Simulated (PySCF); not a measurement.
# What PBE and B3LYP cost for CH5BCl2OSi

CH5BCl2OSi (SMILES CO[SiH2]B(Cl)Cl) has 11 atoms, and is taken here as neutral and with spin multiplicity 1. An NMR calculation at the B3LYP/pcSseg-1 level (148 basis functions) took 13 s in PySCF, on 1 thread of an Arm Neoverse V2. Every run below took under a minute.

Neighbour distances include: Si–O 1.67 Å, B–Cl 1.74 to 1.75 Å, B–Si 2.01 Å, C–O 1.40 Å. NMR calculations, run with PySCF 2.14.0 (with in-house routines). Settings: pcSseg-1 (148 functions); density fitting. Hardware for each run: 1 thread of an Arm Neoverse V2.

| Method | Mean C shielding (ppm) | Mean H shielding (ppm) | HOMO–LUMO gap (eV) | Wall time |
| --- | --- | --- | --- | --- |
| B97-D | 122.8 | 27.26 | 3.87 | 17 s |
| PBE | 123.0 | 26.94 | 3.63 | 16 s |
| B3LYP | 123.5 | 27.30 | 5.68 | 13 s |
| BHandHLYP | 130.7 | 27.50 | 8.47 | 12 s |
| PBE0 | 129.4 | 27.16 | 6.05 | 12 s |

With matching settings and hardware, PBE0 took about 0.78 times as long as PBE. A ratio under one can come from fewer iterations or a quieter host. No ratio to PBE is drawn for B3LYP, because of possibly different loads on the hosts.

Times are wall-clock times, each measured once on a shared host, where other jobs can slow it. The results hold for the settings shown, and need not be converged.
